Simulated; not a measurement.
# How long does PBE0 take for GeClF3?

GeClF3 has 5 atoms, and is taken here with a charge of −1 and with spin multiplicity 2. A run at the PBE0-D4/def2-TZVPD level (220 basis functions) finished in 6.5 s, on 4 threads of an Arm Neoverse V1, building on an earlier run.

Neighbour distances: Ge–Cl 2.12 Å, Ge–F 1.73 Å. Single points, computed with an electronic-structure code. Settings: def2-TZVPD (220 functions); unrestricted; no search from other starts; started from an earlier run. Each one ran with 4 threads of an Arm Neoverse V1.
- PBE-D4: 3.3 s; energy −2836.29721 hartree
- r²SCAN-D4: 7.5 s; energy −2836.90893 hartree
- PBE0-D4: 6.5 s; energy −2836.37197 hartree

No ratio to PBE-D4 is drawn for r²SCAN-D4 or PBE0-D4, because of a start from an earlier run. The highest filled level lies above zero in at least one run, where the extra charge is then held only by the finite basis.

The PBE0-D4 run was launched with `dft run in.yaml --threads 4 --pin off --events-out ev --progress --plain --max-ram 3916MiB`.

Each time is the wall time of a single run on a host shared with other jobs, which makes it rough. The times of the program are those of a development build of December 2026. Results belong to these settings; their convergence is not shown here.
